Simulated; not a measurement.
# Al13As14H34: results and run times by method

Al13As14H34 has 61 atoms, and is taken here as neutral and with spin multiplicity 2. A run at the PBE0-D4/def2-TZVP level (1357 basis functions) needed 62 s, on one NVIDIA H100 GPU and 11 threads of an AMD EPYC 7R13 (Zen 3).

Neighbour distances: Al–As 2.43 to 2.57 Å, As–H 1.52 to 1.53 Å, Al–H 1.59 to 1.62 Å. Single points, computed with an electronic-structure code. Settings: def2-TZVP (1357 functions); unrestricted; no search from other starts; density fitting. Hardware for each run: one NVIDIA H100 GPU and 11 threads of an AMD EPYC 7R13 (Zen 3).

| Method | Energy (hartree) | Wall time | Notes |
| --- | --- | --- | --- |
| LDA | −34415.30833 | 22 s | started from an earlier run |
| PBE-D4 | −34468.74734 | 24 s | started from an earlier run |
| PBE0-D4 | −34470.00843 | 62 s |  |

No ratio to PBE-D4 is drawn for PBE0-D4, since the runs differ in settings.

The PBE0-D4 run was launched with `dft run in.yaml --threads 11 --pin off --events-out ev --progress --plain --max-ram 174080MiB --backend cuda --devices 0, --max-vram 75GiB`.

Times are wall-clock times, each measured once on a host shared with other jobs, which makes it rough. The program was a development build of December 2026, and later builds may differ in speed. The results hold for the settings shown, and need not be converged.
